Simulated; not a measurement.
# What PBE and RPA@PBE cost for C24H8MnN9

C24H8MnN9 has 42 atoms, and is taken here as neutral and with spin multiplicity 1. A run at the RPA@PBE/def2-SVP level (533 basis functions) needed 11 s, on one NVIDIA H100 GPU and 2 threads of an AMD EPYC 7R13 (Zen 3), building on an earlier run. Every run below took under a minute.

Neighbour distances: Mn–N 1.48 to 2.03 Å, C–N 1.17 to 1.37 Å, C–C 1.36 to 1.44 Å, C–H 1.09 Å. Single points, run with an electronic-structure code. Each run used one NVIDIA H100 GPU and 2 threads of an AMD EPYC 7R13 (Zen 3).

| Method | Basis | Energy (hartree) | Correlation energy (hartree) | HOMO–LUMO gap (eV) | Dipole (D) | Wall time | Notes |
| --- | --- | --- | --- | --- | --- | --- | --- |
| PBE-D4 | def2-TZVP (1116 functions) | −2561.89797 | – | 1.04 | – | 6.0 s | no search from other starts; density fitting; started from an earlier run |
| r²SCAN-D4 | def2-SVP (533 functions) | −2561.23571 | – | 1.56 | 1.05 | 6.5 s | no search from other starts; density fitting; started from an earlier run; also forces |
| B3LYP | STO-3G (191 functions) | −2533.11283 | – | – | – | 11 s |  |
| HSE06-D4 | def2-SVP (533 functions) | −2560.11096 | – | 2.37 | – | 4.5 s | no search from other starts; density fitting; started from an earlier run |
| PBE0-D4 | def2-TZVP (1116 functions) | −2561.84776 | – | 2.96 | – | 8.0 s | no search from other starts; density fitting; started from an earlier run |
| MP2 | def2-SVP (533 functions) | −2557.02215 | −5.19860 | – | – | 20 s | 38 frozen orbitals; no search from other starts; started from an earlier run |
| RPA@PBE | def2-SVP (533 functions) | −2558.93286 | −7.42283 | – | – | 11 s | 38 frozen orbitals; no search from other starts; started from an earlier run |

No ratio to PBE-D4/def2-TZVP is drawn for the higher levels, because of different settings or a start from an earlier run.

The RPA@PBE/def2-SVP run was launched with `dft run in.yaml --threads 2 --pin off --events-out ev --progress --plain --max-ram 31744MiB --backend cuda --devices 0, --max-vram 18GiB`.

Times are wall-clock times, each measured once on a shared host, where other jobs can slow it. Other jobs may have used the GPU too. The times of the program are those of a development build of December 2026. Unless noted, its times include a search for a lower state from other starts. The results hold for the settings shown, and need not be converged.
